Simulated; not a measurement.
# C8H16: results and run times by method

C8H16 (SMILES CC1CCCCC1C) has 24 atoms, and is taken here as neutral and with spin multiplicity 1. A run at the CCSD(T)/def2-TZVPP level (472 basis functions) needed 25 s, on one NVIDIA H100 GPU and 4 threads of an AMD EPYC 7R13 (Zen 3). Every run below took under a minute.

Neighbour distances: C–C 1.52 to 1.54 Å, C–H 1.09 to 1.10 Å. Single points, run with an electronic-structure code. Each one ran with one NVIDIA H100 GPU and 4 threads of an AMD EPYC 7R13 (Zen 3).

| Method | Basis | Energy (hartree) | Correlation energy (hartree) | HOMO–LUMO gap (eV) | Dipole (D) | Wall time | Notes |
| --- | --- | --- | --- | --- | --- | --- | --- |
| LDA | def2-TZVPP (472 functions) | −311.63312 | – | 6.90 | – | 4.1 s |  |
| revPBE-D4 | def2-TZVPP (472 functions) | −314.57751 | – | 7.06 | – | 2.8 s |  |
| B97M-V | def2-TZVPP (472 functions) | −314.63230 | – | 7.51 | – | 6.5 s |  |
| r²SCAN-D4 | def2-TZVPP (472 functions) | −314.42157 | – | 7.93 | 0.02 | 5.5 s | also forces |
| HSE06-D4 | def2-TZVPP (472 functions) | −314.22349 | – | 8.33 | – | 6.0 s |  |
| PBE0-D4 | def2-TZVPP (472 functions) | −314.24539 | – | 9.10 | – | 3.3 s |  |
| r²SCAN0-D4 | def2-TZVPP (472 functions) | −314.40375 | – | 9.70 | – | 3.9 s |  |
| B2PLYP | def2-TZVPP (472 functions) | −314.30599 | – | – | – | 4.5 s | 8 frozen orbitals |
| MP2 | def2-QZVPP (936 functions) | −313.88052 | −1.48372 | – | – | 7.0 s | 8 frozen orbitals |
| RPA@PBE | def2-TZVPP (472 functions) | −314.64521 | −2.33651 | – | – | 7.5 s | 8 frozen orbitals |
| CCSD(T) | def2-TZVPP (472 functions) | −313.92048 | −1.53799 | – | – | 25 s | 8 frozen orbitals |

No ratio to LDA/def2-TZVPP is drawn for the higher levels, because of different settings or a GPU on a shared host.

The CCSD(T)/def2-TZVPP run was launched with `dft run in.yaml --threads 4 --pin off --events-out ev --progress --plain --max-ram 66560MiB --backend cuda --devices 0, --max-vram 37GiB`.

Times are wall-clock times, each measured once on a host shared with other jobs, which makes it rough. Other jobs may have used the GPU too. The times of the program are those of a development build of December 2026. Unless noted, its times include a search for a lower state from other starts. The results hold for the settings shown, and need not be converged.
